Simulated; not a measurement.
# C2Zr2: results and run times by method

C2Zr2 has 4 atoms, and is taken here as neutral and with spin multiplicity 5, which need not be its ground state. A run at the RPA@PBE/def2-TZVP level (142 basis functions) took 6.5 s, on 4 threads of an Arm Neoverse V1, building on an earlier run. Every run below took under a minute.

Neighbour distances: Zr–Zr 2.77 Å, Zr–C 2.11 to 2.26 Å, C–C 1.28 Å. Single points, computed with an electronic-structure code. Settings: def2-TZVP (142 functions); unrestricted; no search from other starts; core potential; started from an earlier run. Each one ran with 4 threads of an Arm Neoverse V1.

| Method | Energy (hartree) | Correlation energy (hartree) | Wall time | Notes |
| --- | --- | --- | --- | --- |
| PBE-D4 | −170.07126 | – | 7.5 s |  |
| revPBE-D4 | −170.21361 | – | 7.5 s |  |
| r²SCAN-D4 | −170.12761 | – | 26 s |  |
| HF | −168.62930 | – | 6.5 s |  |
| CAM-B3LYP-D4 | −169.96821 | – | 12 s |  |
| PBE0-D4 | −170.00600 | – | 9.5 s |  |
| ωB97M-V | −169.91059 | – | 47 s |  |
| PBE-QIDH | −169.81956 | – | 24 s | 2 frozen orbitals |
| RPA@PBE | −169.85775 | −1.31697 | 6.5 s | 2 frozen orbitals |

No ratio to PBE-D4 is drawn for the higher levels, because of a start from an earlier run. ⟨S²⟩ of the unrestricted determinant reaches 6.84, against 6.00 for a pure spin state.

The RPA@PBE run was launched with `dft run in.yaml --threads 4 --pin off --events-out ev --progress --plain --max-ram 3916MiB`.

Each time is the wall time of a single run on a host shared with other jobs, which makes it rough. The times of the program are those of a development build of December 2026. The results hold for the settings shown, and need not be converged.
